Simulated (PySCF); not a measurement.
# C4H10Se at 3 levels of theory: results, times and hardware

C4H10Se (SMILES CC[Se]CC) has 15 atoms, and is taken here as neutral and with spin multiplicity 1. An NMR calculation at the PBE0/pcseg-1 level (133 basis functions) took 21 s in PySCF, on 1 thread of an Intel Xeon Platinum 8259CL (Cascade Lake).

Neighbour distances: C–Se 1.98 Å, C–C 1.52 Å, C–H 1.09 Å. NMR calculations, run with PySCF 2.14.0 (with in-house routines). Settings: density fitting. Each run used 1 thread of an Intel Xeon Platinum 8259CL (Cascade Lake).

| Method | Basis | Mean C shielding (ppm) | Mean H shielding (ppm) | HOMO–LUMO gap (eV) | Wall time | Notes |
| --- | --- | --- | --- | --- | --- | --- |
| HCTH407 | aug-cc-pVDZ (218 functions) | 168.0 | 29.76 | 4.40 | 76 s | continuum solvent, methanol; also field gradients and a triplet excitation |
| PBE0 | pcseg-1 (133 functions) | 171.6 | 30.03 | 6.72 | 21 s |  |
| mPW1PW91 | pcSseg-1 (159 functions) | 162.5 | 29.96 | 6.68 | 38 s | also field gradients |

No ratio to HCTH407/aug-cc-pVDZ is drawn for PBE0/pcseg-1 or mPW1PW91/pcSseg-1, since the runs differ in settings.

Each time is the wall time of a single run on a host shared with other jobs, which makes it rough. The results hold for the settings shown, and need not be converged.
